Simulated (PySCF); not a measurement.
# Timings for C10H8N2O3: PBE, B3LYP and more

C10H8N2O3 (SMILES COc1cnc2c([N+](=O)[O-])cccc2c1) has 23 atoms, and is taken here as neutral and with spin multiplicity 1. An NMR calculation at the B3LYP/pcSseg-1 level (295 basis functions) took 1.9 min in PySCF, on 1 thread of an Intel Xeon Platinum 8259CL (Cascade Lake).

Neighbour distances include: N–O 1.20 to 1.21 Å, C–O 1.35 to 1.41 Å, C–N 1.29 to 1.45 Å, C–C 1.37 to 1.42 Å. NMR calculations, computed with PySCF 2.14.0 (with in-house routines). Settings: pcSseg-1 (295 functions); density fitting. Each run used 1 thread of an Intel Xeon Platinum 8259CL (Cascade Lake).

| Method | Mean C shielding (ppm) | Mean H shielding (ppm) | HOMO–LUMO gap (eV) | Wall time | Notes |
| --- | --- | --- | --- | --- | --- |
| PBE | 54.6 | 25.18 | 3.17 | 3.1 min |  |
| B3LYP | 50.7 | 25.34 | 4.63 | 1.9 min |  |
| PBE0 | 56.7 | 25.14 | 4.99 | 2.5 min | also fields on a grid |

With matching settings and hardware, B3LYP took about 0.62 times as long as PBE. A ratio under one can come from fewer iterations or a quieter host. No ratio to PBE is drawn for PBE0, since the runs differ in settings.

Times are wall-clock times, each measured once on a host shared with other jobs, which makes it rough. Results belong to these settings; their convergence is not shown here.
